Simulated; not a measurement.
# Timings for VF2: PBE and r²SCAN

The system is a crystal of composition VF2. A relaxation of cell and atoms at the r²SCAN level (6 atoms, 6×6×8 k mesh) took 3.7 min, on 1 thread of an Arm Neoverse V1. Every run below took under five minutes.

Starting cell: 6 atoms, space group P4_2/mnm, edges of 4.778, 4.778 and 3.259 Å, angles of 90°, 12.40 Å³ per atom. Relaxations of cell and atoms, run with an electronic-structure code. Further output: populations. Settings: a 6×6×8 k mesh; spin-polarised. Each run used 1 thread of an Arm Neoverse V1.

| Method | Basis | Relaxed volume (Å³/atom) | Gap (eV) | Wall time |
| --- | --- | --- | --- | --- |
| PBE-D3(BJ) | PAW, 420 eV | 12.43 | 1.29 | 85 s |
| r²SCAN | PAW, 500 eV | 12.36 | 2.15 | 3.7 min |

No ratio is drawn from the two times, since the runs differ in settings.

The r²SCAN run was launched with `dft run input.yaml --threads 1 --pin off --max-ram 2560MiB --backend cpu --events-out ev --progress --plain --runs-dir out`.

Times are wall-clock times, each measured once on a shared host, where other jobs can slow it. The times of the program are those of a development build of December 2026. With spin, its times can include a search for a lower state. Gaps are read on the k mesh, which can miss the band edges. Some runs may not have reached the lowest state. Results belong to these settings; their convergence is not shown here.
